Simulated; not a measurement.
# The cost of calculations on CH5AlFGaO

CH5AlFGaO (SMILES [OH][Al]([GaH2])[CH2]F) has 10 atoms, and is taken here as neutral and with spin multiplicity 1. A run at the CCSD(T)/def2-TZVPP level (253 basis functions) needed 4.3 min, on 4 threads of an Arm Neoverse V2. Every run below took under five minutes.

Neighbour distances include: Ga–Al 2.51 Å, Al–O 1.70 Å, Al–C 1.99 Å, C–F 1.41 Å. Single points, run with an electronic-structure code. Each one ran with 4 threads of an Arm Neoverse V2.

| Method | Basis | Energy (hartree) | Correlation energy (hartree) | HOMO–LUMO gap (eV) | Dipole (D) | Wall time | Notes |
| --- | --- | --- | --- | --- | --- | --- | --- |
| LDA | def2-TZVPP (253 functions) | −2377.95322 | – | 2.84 | – | 1.6 s |  |
| BLYP-D4 | def2-TZVPP (253 functions) | −2383.64457 | – | 2.96 | – | 2.6 s |  |
| B97M-V | def2-TZVPP (253 functions) | −2383.11136 | – | 3.33 | – | 12 s |  |
| r²SCAN-D4 | def2-TZVPP (253 functions) | −2383.45607 | – | 3.45 | 2.67 | 7.0 s | also forces |
| BHLYP-D4 | def2-TZVPP (253 functions) | −2383.48327 | – | 6.70 | – | 4.2 s |  |
| HSE06-D4 | def2-TZVPP (253 functions) | −2382.99083 | – | 4.15 | – | 4.6 s |  |
| PBE0-D4 | def2-TZVPP (253 functions) | −2383.00776 | – | 4.91 | – | 3.9 s |  |
| PBE-QIDH | def2-TZVPP (253 functions) | −2382.54727 | – | – | – | 7.5 s | 17 frozen orbitals |
| MP2 | def2-QZVPP (480 functions) | −2381.71067 | −1.27206 | – | – | 28 s | 17 frozen orbitals |
| RPA@PBE | def2-TZVPP (253 functions) | −2381.83552 | −1.53359 | – | – | 10 s | 17 frozen orbitals |
| CCSD(T) | def2-TZVPP (253 functions) | −2381.40621 | −1.02526 | – | – | 4.3 min | 17 frozen orbitals |

On like hardware and at like settings, PBE-QIDH/def2-TZVPP took about 4.8 times as long as LDA/def2-TZVPP, RPA@PBE/def2-TZVPP about 6.4 times and CCSD(T)/def2-TZVPP about 170 times. No ratio to LDA/def2-TZVPP is drawn for r²SCAN-D4/def2-TZVPP or MP2/def2-QZVPP, since the runs differ in settings.

The CCSD(T)/def2-TZVPP run was launched with `dft run in.yaml --threads 4 --pin off --events-out ev --progress --plain --max-ram 10444MiB`.

Each time is the wall time of a single run on a shared host, where other jobs can slow it. The program was a development build of December 2026, and later builds may differ in speed. Unless noted, its times include a search for a lower state from other starts. The results hold for the settings shown, and need not be converged.
